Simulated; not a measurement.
# How long does CCSD(T) take for CH7AlOSi?

CH7AlOSi has 11 atoms, and is taken here as neutral and with spin multiplicity 1. A run at the CCSD(T)/def2-TZVPP level (244 basis functions) finished in 9.2 min, on 2 threads of an Arm Neoverse V1. Every run below took under ten minutes.

Neighbour distances include: Al–Si 2.45 Å, Al–O 1.97 Å, Al–C 1.95 Å, C–O 1.52 Å. Single points, run with an electronic-structure code. Each one ran with 2 threads of an Arm Neoverse V1.

| Method | Basis | Energy (hartree) | Correlation energy (hartree) | HOMO–LUMO gap (eV) | Dipole (D) | Wall time | Notes |
| --- | --- | --- | --- | --- | --- | --- | --- |
| LDA | def2-TZVPP (244 functions) | −646.33092 | – | 4.33 | – | 1.9 s |  |
| BLYP-D4 | def2-TZVPP (244 functions) | −649.47217 | – | 4.38 | – | 3.5 s |  |
| B97M-V | def2-TZVPP (244 functions) | −649.34735 | – | 4.81 | – | 14 s |  |
| r²SCAN-D4 | def2-TZVPP (244 functions) | −649.38292 | – | 4.97 | 3.12 | 7.0 s | also forces |
| BHLYP-D4 | def2-TZVPP (244 functions) | −649.44526 | – | 8.16 | – | 4.8 s |  |
| HSE06-D4 | def2-TZVPP (244 functions) | −649.11562 | – | 5.58 | – | 4.8 s |  |
| PBE0-D4 | def2-TZVPP (244 functions) | −649.13511 | – | 6.34 | – | 4.5 s |  |
| PBE-QIDH | def2-TZVPP (244 functions) | −648.93848 | – | – | – | 8.5 s | 12 frozen orbitals |
| MP2 | def2-QZVPP (464 functions) | −648.38863 | −0.67231 | – | – | 32 s | 12 frozen orbitals |
| RPA@PBE | def2-TZVPP (244 functions) | −648.74167 | −1.10129 | – | – | 7.5 s | 12 frozen orbitals |
| CCSD(T) | def2-TZVPP (244 functions) | −648.39701 | −0.70220 | – | – | 9.2 min | 12 frozen orbitals |

At the same numerical settings on the same kind of machine, PBE-QIDH/def2-TZVPP took about 4.4 times as long as LDA/def2-TZVPP, RPA@PBE/def2-TZVPP about 3.9 times and CCSD(T)/def2-TZVPP about 280 times. No ratio to LDA/def2-TZVPP is drawn for r²SCAN-D4/def2-TZVPP or MP2/def2-QZVPP, since the runs differ in settings.

The CCSD(T)/def2-TZVPP run was launched with `dft run in.yaml --threads 2 --pin off --events-out ev --progress --plain --max-ram 4352MiB`.

Times are wall-clock times, each measured once on a shared host, where other jobs can slow it. The times of the program are those of a development build of December 2026. Unless noted, its times include a search for a lower state from other starts. The results hold for the settings shown, and need not be converged.
